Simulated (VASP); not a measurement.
# PrN: results and run times by method

The system is a crystal of composition PrN. A run at the r²SCAN level (2 atoms, 6×6×6 shifted k mesh) finished in 68 s in VASP, with 1 MPI rank on an Intel Xeon 6975P-C (Granite Rapids). Every run below took under five minutes.

Cell: 2 atoms, space group Pm-3m, edges of 3.008 Å, angles of 90°, 13.61 Å³ per atom. Single points with populations and fields on a grid, run with VASP 6.6.1. Settings: a 6×6×6 shifted k mesh; spin-polarised. Hardware for each run: 1 MPI rank on an Intel Xeon 6975P-C (Granite Rapids).
- PBE (plane waves to 600 eV with PAW (N, Pr)): 16 s; no gap, pressure −1.2 GPa, net moment 0.00 μB
- r²SCAN (plane waves to 800 eV with PAW (N, Pr)): 68 s; no gap, pressure 7.5 GPa, net moment 2.00 μB

No cost ratio is given, since the runs differ in settings. The time of r²SCAN includes a first step with PBE, which took 20 s.

Each step of the r²SCAN run was launched with `mpirun -np 1 vasp_std > vasp.out`.

Times are wall-clock times, each measured once on a shared host, where other jobs can slow it. Some runs may not have reached the lowest state. Results belong to these settings; their convergence is not shown here.
